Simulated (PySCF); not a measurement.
# The cost of calculations on C2H4BF2

C2H4BF2 (SMILES C=C[BH-](F)F) has 9 atoms, and is taken here with a charge of −1 and with spin multiplicity 1. An NMR calculation at the PBE0/pcSseg-1 level (105 basis functions) finished in 3.4 s in PySCF, on 1 thread of an Intel Xeon 6975P-C (Granite Rapids).

Neighbour distances include: B–F 1.43 to 1.44 Å, C–C 1.34 Å, B–C 1.62 Å, C–H 1.10 Å. NMR calculation, run with PySCF 2.14.0 (with in-house routines). Settings: pcSseg-1 (105 functions); density fitting. PBE0 took 3.4 s on 1 thread of an Intel Xeon 6975P-C (Granite Rapids). Result: mean C shielding 40.8 ppm, mean H shielding 26.37 ppm, HOMO–LUMO gap 7.06 eV.

The geometry is the same as above. Single point, run with PySCF 2.14.0 (with in-house routines). Settings: ma-def2-TZVP (199 functions); density fitting. ωB97X-D3(BJ) took 4.9 s on 1 thread of an Intel Xeon 6975P-C (Granite Rapids). Result: energy −303.49182 hartree, HOMO–LUMO gap 8.39 eV.

Each time is the wall time of a single run on a host shared with other jobs, which makes it rough. The results hold for the settings shown, and need not be converged.
